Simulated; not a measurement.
# Timings for C4H10Sn: r²SCAN, CCSD(T) and more

C4H10Sn (SMILES CC[CH2][Sn][CH3]) has 15 atoms, and is taken here as neutral and with spin multiplicity 1. A run at the CCSD(T)/def2-SVP level (132 basis functions) needed 38 s, on 2 threads of an Arm Neoverse V2. Every run below took under a minute.

Neighbour distances: Sn–C 2.20 to 2.22 Å, C–C 1.52 Å, C–H 1.10 to 1.11 Å. Single points, run with an electronic-structure code. Settings: core potential. Each run used 2 threads of an Arm Neoverse V2.

| Method | Basis | Energy (hartree) | Correlation energy (hartree) | HOMO–LUMO gap (eV) | Dipole (D) | Wall time | Notes |
| --- | --- | --- | --- | --- | --- | --- | --- |
| PBE0 | def2-SVPD (192 functions) | −372.41742 | – | 3.54 | 0.31 | 8.4 s | also forces |
| MP2 | def2-TZVPP (314 functions) | −371.70477 | −1.02843 | – | – | 13 s | 8 frozen orbitals |
| CCSD(T) | def2-SVP (132 functions) | −371.27160 | −0.77440 | – | – | 38 s | 8 frozen orbitals |

No ratio to PBE0/def2-SVPD is drawn for MP2/def2-TZVPP or CCSD(T)/def2-SVP, since the runs differ in settings.

Another geometry was used too. Neighbour distances: Sn–C 2.26 to 2.28 Å, C–C 1.53 Å, C–H 1.09 to 1.10 Å. Single point, computed with an electronic-structure code. Settings: def2-SVP (132 functions); no search from other starts; core potential. r²SCAN-D4 took 2.8 s on 2 threads of an Arm Neoverse V2. Result: energy −372.57115 hartree.

The CCSD(T)/def2-SVP run was launched with `dft run input.yaml --threads 2 --pin off --max-ram 4350MiB --events-out events.jsonl --progress --plain --runs-dir runs`.

Each time is the wall time of a single run on a shared host, where other jobs can slow it. The program was a development build of December 2026, and later builds may differ in speed. Unless noted, its times include a search for a lower state from other starts. The results hold for the settings shown, and need not be converged.
